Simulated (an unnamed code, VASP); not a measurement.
# The cost of calculations on Cr2CdS4

The system is a crystal of composition Cr2CdS4. A run at the r²SCAN+U level (14 atoms, 6×6×6 k mesh) took 10 min in VASP, with 4 MPI ranks on an Intel Xeon 6975P-C (Granite Rapids).

Cell: 14 atoms, space group Fd-3m, edges of 7.225 Å, angles of 60°, 19.05 Å³ per atom. Single points with forces, stress and populations, computed with VASP 6.6.1. Settings: spin-polarised.
- PBE+U (plane waves to 500 eV with PAW (Cd, Cr_pv, S); 4×4×4 mesh; U = 3.7 eV on Cr): 12 min with 1 MPI rank on an Intel Xeon Platinum 8375C (Ice Lake); gap 1.28 eV, pressure 5.5 GPa, largest force 0.014 eV/Å, net moment 12.00 μB
- PBEsol (plane waves to 500 eV with PAW (Cd, Cr_pv, S); 4×4×4 mesh): 7.6 min with 1 MPI rank on an AMD EPYC (Zen 5); gap 0.34 eV, pressure −2.1 GPa, largest force 0.579 eV/Å, net moment 11.97 μB
- r²SCAN+U (plane waves to 520 eV with PAW (Cd, Cr_pv, S); 6×6×6 mesh; U = 1.75 eV on Cr): 10 min with 4 MPI ranks on an Intel Xeon 6975P-C (Granite Rapids); gap 1.57 eV, pressure 3.4 GPa, largest force 0.044 eV/Å, net moment 12.00 μB

No ratio to PBE+U is drawn for r²SCAN+U, since the runs differ in hardware and settings. The time of r²SCAN+U includes a first step with PBE, which took 2.8 min.

Starting cell: 14 atoms, space group Fd-3m, edges of 7.291 Å, angles of 60°, 19.57 Å³ per atom. Relaxation of the atoms, computed with the unnamed code. Further output: populations. Settings: plane waves to 500 eV with PAW; a 4×4×4 k mesh; spin-polarised; r²SCAN. Result: gap 1.35 eV, net moment 12.00 μB.

Each step of the r²SCAN+U run was launched with `mpirun -np 4 vasp_std > vasp.out`.

Each time is the wall time of a single run on a shared host, where other jobs can slow it. Gaps are read on the k mesh, which can miss the band edges. Results belong to these settings; their convergence is not shown here.
